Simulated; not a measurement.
# Timings for C4H8O2: PBE, PBE0 and more

C4H8O2 (SMILES CC(C)=C(O)O) has 14 atoms, and is taken here as neutral and with spin multiplicity 1. A geometry optimisation at the PBE0-D4/def2-TZVPP level (298 basis functions) finished in 59 s, on 4 threads of an Arm Neoverse N1. Every run below took under a minute.

Neighbour distances at the start: C–O 1.36 to 1.37 Å, C–C 1.36 to 1.50 Å, O–H 0.98 Å, C–H 1.11 Å. Geometry optimisations, computed with an electronic-structure code.

| Method | Basis | Energy (hartree) | Dipole (D) | Wall time | Hardware |
| --- | --- | --- | --- | --- | --- |
| PBE-D4 | def2-SVP (124 functions) | −307.08565 | 1.62 | 5.9 s | 4 threads, Arm Neoverse V1 |
| HF | 6-31G* (106 functions) | −305.82410 | 1.77 | 6.4 s | 4 threads, Arm Neoverse V1 |
| PBE0-D4 | def2-TZVPP (298 functions) | −307.45935 | 1.52 | 59 s | 4 threads, Arm Neoverse N1 |

No ratio to PBE-D4/def2-SVP is drawn for PBE0-D4/def2-TZVPP, since the runs differ in hardware and settings.

The PBE0-D4/def2-TZVPP run was launched with `dft run input.yaml --threads 4 --pin off --max-ram 10240MiB --backend cpu --events-out ev --progress --plain --runs-dir out`.

Times are wall-clock times, each measured once on a host shared with other jobs, which makes it rough. The times of the program are those of a development build of December 2026. Unless noted, its times include a search for a lower state from other starts. Results belong to these settings; their convergence is not shown here.
